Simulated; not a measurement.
# MoPtGe4 at 2 levels of theory: results, times and hardware

The system is a crystal of composition MoPtGe4. A run at the r²SCAN level (12 atoms, 4×10×4 k mesh) needed 2.6 min, on 1 thread of an Intel Xeon at 2.7 GHz. Every run below took under five minutes.

Cell: 12 atoms, space group P2_1/m, edges of 7.217, 3.535 and 8.062 Å, angles of 90°, 95.9° and 90°, 17.05 Å³ per atom. Single points with forces and stress, run with an electronic-structure code. Settings: a 4×10×4 k mesh; no spin polarisation. Hardware for each run: 1 thread of an Intel Xeon at 2.7 GHz.

| Method | Basis | Gap (eV) | Pressure (GPa) | Largest force (eV/Å) | Wall time | Notes |
| --- | --- | --- | --- | --- | --- | --- |
| PBE | PAW, 420 eV | none | 0.0 | 0.008 | 4.0 min | also bands on a path, DOS, populations and fields on a grid |
| r²SCAN | PAW, 500 eV | none | −3.4 | 0.131 | 2.6 min |  |

No ratio is drawn from the two times, since the runs differ in settings.

The r²SCAN run was launched with `dft run input.yaml --threads 1 --pin off --max-ram 2560MiB --backend cpu --events-out ev --progress --plain --runs-dir out`.

Times are wall-clock times, each measured once on a host shared with other jobs, which makes it rough. The program was a development build of December 2026, and later builds may differ in speed. The results hold for the settings shown, and need not be converged.
